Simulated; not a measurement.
# How long does r²SCAN take for C6H10N2?

C6H10N2 (SMILES CN(C)c1cc[nH]c1) has 18 atoms, and is taken here as neutral and with spin multiplicity 1. A run at the r²SCAN-D4/def2-SVP level (162 basis functions) needed 2.9 s, on 4 threads of an Arm Neoverse V1. Every run below took under ten seconds.

Neighbour distances: C–N 1.35 to 1.45 Å, C–C 1.37 to 1.42 Å, N–H 1.01 Å, C–H 1.07 to 1.10 Å. Single points, computed with an electronic-structure code. Hardware for each run: 4 threads of an Arm Neoverse V1.
- r²SCAN-D4 (def2-SVP, 162 functions; no search from other starts): 2.9 s; energy −343.68304 hartree
- HF (STO-3G, 50 functions): 0.29 s; energy −337.69044 hartree

No cost ratio is given, since the runs differ in settings.

The r²SCAN-D4/def2-SVP run was launched with `dft run input.yaml --threads 4 --pin off --max-ram 7830MiB --events-out events.jsonl --progress --plain --runs-dir runs`.

Times are wall-clock times, each measured once on a host shared with other jobs, which makes it rough. The times of the program are those of a development build of December 2026. Unless noted, its times include a search for a lower state from other starts. The results hold for the settings shown, and need not be converged.
